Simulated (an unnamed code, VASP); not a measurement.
# The cost of calculations on W18HS36

The system is a supercell of composition W18HS36 with a charge of −1 per cell. A run at the r²SCANh level (55 atoms, 1×1×1 k mesh) took 17 min in VASP, on one NVIDIA H100 GPU and 4 MPI ranks on an AMD EPYC 7R13 (Zen 3).

Cell: 55 atoms, edges of 9.381, 9.381 and 12.165 Å, angles of 90°, 90° and 120°, 16.86 Å³ per atom. Single points with forces and stress, computed with VASP 6.6.1. Settings: a 1×1×1 k mesh; no spin polarisation.
- PBE (plane waves to 400 eV with PAW (H, S, W_sv); also fields on a grid): 4.1 min with 1 MPI rank on an AMD EPYC (Zen 5); largest force 0.008 eV/Å
- r²SCANh (plane waves to 440 eV with PAW (H, S, W_sv); PRECFOCK = Fast): 17 min on one NVIDIA H100 GPU and 4 MPI ranks on an AMD EPYC 7R13 (Zen 3); largest force 0.415 eV/Å

No ratio is drawn from the two times, since the runs differ in hardware and settings. The time of r²SCANh includes a first step with PBE, which took 3.2 min.

Cell: 55 atoms, edges of 9.381, 9.381 and 12.165 Å, angles of 90°, 90° and 120°, 16.86 Å³ per atom. Its atoms' positions may differ from those above. Single points with forces, run with the unnamed code. Settings: a 1×1×1 shifted k mesh; no spin polarisation. Hardware for each run: one NVIDIA H100 GPU and 2 threads of an AMD EPYC 7R13 (Zen 3).
- LDA (plane waves to 420 eV with PAW (an earlier set)): gap 0.85 eV, largest force 0.445 eV/Å
- r²SCAN (plane waves to 500 eV with PAW (an earlier set)): gap 1.00 eV, largest force 0.317 eV/Å

Each step of the r²SCANh run was launched with `mpirun -np 4 vasp_gam > vasp.out`.

Times are wall-clock times, each measured once on a shared host, where other jobs can slow it. Other jobs may have used the GPU too. The unnamed code was a development build of December 2026. Gaps lie between the cell's highest filled and lowest empty level on the k mesh. The 1×1×1 mesh is coarse, and a denser one would cost more. The results hold for the settings shown, and need not be converged.
